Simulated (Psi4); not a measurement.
# How long does B3LYP take for BH2SeF?

BH2SeF has 5 atoms, and is taken here with a charge of +1 and with spin multiplicity 2. A run at the B3LYP/aug-cc-pVDZ level (100 basis functions) finished in 50 s in Psi4, on 1 thread of an Intel Xeon 6975P-C (Granite Rapids).

Neighbour distances: B–Se 1.93 Å, B–F 1.32 Å, Se–H 1.47 Å, B–H 1.19 Å. Single points, run with Psi4 1.11. Settings: aug-cc-pVDZ (100 functions); unrestricted.
- PBE: 1.9 min on 1 thread of an AMD EPYC 7571; energy −2526.62764 hartree
- B3LYP (also forces): 50 s on 1 thread of an Intel Xeon 6975P-C (Granite Rapids); energy −2527.16590 hartree
- PBE0: 27 s on 1 thread of an Intel Xeon 6975P-C (Granite Rapids); energy −2526.71125 hartree

No ratio to PBE is drawn for B3LYP or PBE0, since the runs differ in hardware and settings.

The B3LYP run was launched with `python bfh2se.py`.

Each time is the wall time of a single run on a host shared with other jobs, which makes it rough. Results belong to these settings; their convergence is not shown here.
